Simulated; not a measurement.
# Timings for PN2H3: r²SCAN, CCSD(T) and more

PN2H3 (SMILES N=PN) has 6 atoms, and is taken here as neutral and with spin multiplicity 1. A run at the CCSD(T)/def2-TZVPP level (146 basis functions) needed 57 s, on 1 thread of an AMD EPYC (Zen 3). Every run below took under a minute.

Neighbour distances: P–N 1.57 to 1.67 Å, N–H 1.01 to 1.02 Å. Single points, run with an electronic-structure code. Each run used 1 thread of an AMD EPYC (Zen 3).
- PBE0 (def2-TZVPD, 144 functions; also forces): 7.8 s; energy −452.47032 hartree, HOMO–LUMO gap 5.86 eV, dipole 2.13 D
- CCSD(T) (def2-TZVPP, 146 functions; 7 frozen orbitals): 57 s; energy −452.05781 hartree, correlation energy −0.61333 hartree

No ratio is drawn from the two times, since the runs differ in settings.

Another geometry was used too. Neighbour distances: P–N 1.55 to 1.65 Å, N–H 1.00 to 1.01 Å. Single point, computed with an electronic-structure code. Settings: def2-SVP (61 functions); no search from other starts. r²SCAN-D4 took 2.8 s on 1 thread of an AMD EPYC (Zen 3). Result: energy −452.37457 hartree.

The CCSD(T)/def2-TZVPP run was launched with `dft run input.yaml --threads 1 --pin off --max-ram 2610MiB --events-out events.jsonl --progress --plain --runs-dir runs`.

Times are wall-clock times, each measured once on a shared host, where other jobs can slow it. The times of the program are those of a development build of December 2026. Unless noted, its times include a search for a lower state from other starts. The results hold for the settings shown, and need not be converged.
